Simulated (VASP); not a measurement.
How long does r²SCAN take for LaRu2P2?

The system is a crystal of composition LaRu2P2. A relaxation of cell and atoms at the r²SCAN level (5 atoms, 14×14×14 k mesh) took 2.1 h in VASP, with 2 MPI ranks on an AMD EPYC 7R13 (Zen 3).

Starting cell: 5 atoms, space group I4/mmm, edges of 6.171 Å, angles of 141.9°, 141.9° and 54.9°, 17.75 Å³ per atom. Relaxations of cell and atoms, computed with VASP 6.6.1. Settings: plane waves to 600 eV with PAW (La, P, Ru_pv); a 14×14×14 k mesh; no spin polarisation.

Method  Relaxed volume (Å³/atom)  Gap (eV)  Wall time  Hardware
AM05    16.98                     none      83 min     2 MPI ranks, Intel Xeon Platinum 8488C (Sapphire Rapids)
PBEsol  17.08                     none      47 min     2 MPI ranks, Intel Xeon Platinum 8488C (Sapphire Rapids)
r²SCAN  17.75                     none      2.1 h      2 MPI ranks, AMD EPYC 7R13 (Zen 3)

No ratio to AM05 is drawn for r²SCAN, since the runs differ in hardware. The cell relaxes to 17.75 Å³ per atom with r²SCAN, against 16.98 with AM05.

The r²SCAN run was launched with:
    mpirun -np 2 vasp_std > vasp.out

Each time is the wall time of a single run on a shared host, where other jobs can slow it. Results belong to these settings; their convergence is not shown here.
